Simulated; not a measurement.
# Timings for C4H7BN2: HF and r²SCAN

C4H7BN2 (SMILES Bc1cn(C)cn1) has 14 atoms, and is taken here as neutral and with spin multiplicity 1. A run at the r²SCAN-D4/def2-SVP level (133 basis functions) needed 1.8 s, on 2 threads of an Intel Xeon 6975P-C (Granite Rapids). Every run below took under ten seconds.

Neighbour distances include: C–N 1.29 to 1.43 Å, C–C 1.39 Å, B–C 1.53 Å, C–H 1.07 to 1.09 Å. Single points, run with an electronic-structure code. Each one ran with 2 threads of an Intel Xeon 6975P-C (Granite Rapids).
- r²SCAN-D4 (def2-SVP, 133 functions; no search from other starts): 1.8 s; energy −290.58189 hartree, HOMO–LUMO gap 4.29 eV
- HF (STO-3G, 42 functions): 0.24 s; energy −285.52433 hartree

No cost ratio is given, since the runs differ in settings.

The r²SCAN-D4/def2-SVP run was launched with `dft run input.yaml --threads 2 --pin off --max-ram 5220MiB --events-out events.jsonl --progress --plain --runs-dir runs`.

Each time is the wall time of a single run on a host shared with other jobs, which makes it rough. The program was a development build of December 2026, and later builds may differ in speed. Unless noted, its times include a search for a lower state from other starts. The results hold for the settings shown, and need not be converged.
